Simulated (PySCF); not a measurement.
# What PBE and PBE0 cost for P5H5

P5H5 has 10 atoms, and is taken here as neutral and with spin multiplicity 1. A run at the PBE0/def2-SVP level (115 basis functions) took 2.2 min in PySCF, on 1 thread of an Intel Xeon at 2.5 GHz (Skylake/Cascade Lake).

Neighbour distances: P–P 2.19 to 2.21 Å, P–H 1.39 to 1.40 Å. Single points with forces, run with PySCF 2.14.0. Each one ran with 1 thread of an Intel Xeon at 2.5 GHz (Skylake/Cascade Lake).

| Method | Basis | Energy (hartree) | HOMO–LUMO gap (eV) | Dipole (D) | Wall time | Notes |
| --- | --- | --- | --- | --- | --- | --- |
| PBE | def2-SVPD (160 functions) | −1708.48189 | 3.80 | 0.72 | 3.1 min |  |
| r²SCAN | def2-TZVP (215 functions) | −1709.72397 | 4.11 | 0.78 | 13 min |  |
| HF | def2-SVP (115 functions) | −1706.06925 | 11.73 | 1.01 | 42 s |  |
| B3LYP | 6-31G* (105 functions) | −1709.77170 | 5.31 | 1.03 | 2.5 min | Cartesian functions |
| PBE0 | def2-SVP (115 functions) | −1708.61120 | 5.82 | 0.99 | 2.2 min |  |

At the same numerical settings on the same kind of machine, PBE0/def2-SVP took about 3.1 times as long as HF/def2-SVP. No ratio to HF/def2-SVP is drawn for B3LYP/6-31G*, since the runs differ in settings.

The PBE0/def2-SVP run was launched with `OMP_NUM_THREADS=1 python run.py`.

Times are wall-clock times, each measured once on a shared host, where other jobs can slow it. Results belong to these settings; their convergence is not shown here.
